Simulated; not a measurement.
# Timings for C22H24N6Si2: PBE, RPA@PBE and more

C22H24N6Si2 (SMILES C[Si](C)(C)C#Cc1cnc(-c2cnc(-c3cnc(C#C[Si](C)(C)C)nc3)nc2)nc1) has 54 atoms, and is taken here as neutral and with spin multiplicity 1. A run at the RPA@PBE/def2-SVP level (548 basis functions) took 10 s, on one NVIDIA H100 GPU and 2 threads of an AMD EPYC 7R13 (Zen 3), building on an earlier run. Every run below took under a minute.

Neighbour distances: Si–C 1.85 to 1.88 Å, C–N 1.32 to 1.35 Å, C–C 1.23 to 1.47 Å, C–H 1.10 Å. Single points, run with an electronic-structure code. Settings: no search from other starts. Hardware for each run: one NVIDIA H100 GPU and 2 threads of an AMD EPYC 7R13 (Zen 3).

| Method | Basis | Energy (hartree) | Correlation energy (hartree) | HOMO–LUMO gap (eV) | Dipole (D) | Wall time | Notes |
| --- | --- | --- | --- | --- | --- | --- | --- |
| BLYP-D4 | def2-TZVP (1086 functions) | −1760.42149 | – | 2.23 | – | 7.0 s | density fitting; started from an earlier run |
| PBE-D4 | def2-TZVP (1086 functions) | −1759.02076 | – | 2.16 | 5.92 | 7.5 s | density fitting; started from an earlier run; also forces |
| B97M-V | def2-TZVP (1086 functions) | −1760.59393 | – | 2.77 | – | 9.5 s | density fitting; started from an earlier run |
| r²SCAN-D4 | def2-TZVP (1086 functions) | −1760.03240 | – | 2.57 | – | 7.0 s | density fitting; started from an earlier run |
| HF | 6-31G (326 functions) | −1751.01037 | – | 9.11 | – | 3.8 s |  |
| B3LYP-D4 | def2-TZVP (1086 functions) | −1760.88836 | – | 3.70 | – | 6.0 s | density fitting; started from an earlier run |
| PBE0-D4 | def2-TZVP (1086 functions) | −1759.13928 | – | – | – | 5.5 s | density fitting |
| MP2 | def2-SVP (548 functions) | −1754.58499 | −4.00939 | – | – | 7.5 s | 38 frozen orbitals; started from an earlier run |
| RPA@PBE | def2-SVP (548 functions) | −1756.60399 | −6.26428 | – | – | 10 s | 38 frozen orbitals; started from an earlier run |

No ratio to PBE-D4/def2-TZVP is drawn for the higher levels, since the runs differ in settings.

The RPA@PBE/def2-SVP run was launched with `dft run in.yaml --threads 2 --pin off --events-out ev --progress --plain --max-ram 22528MiB --backend cuda --devices 0, --max-vram 18GiB`.

Times are wall-clock times, each measured once on a shared host, where other jobs can slow it. Other jobs may have used the GPU too. The program was a development build of December 2026, and later builds may differ in speed. The results hold for the settings shown, and need not be converged.
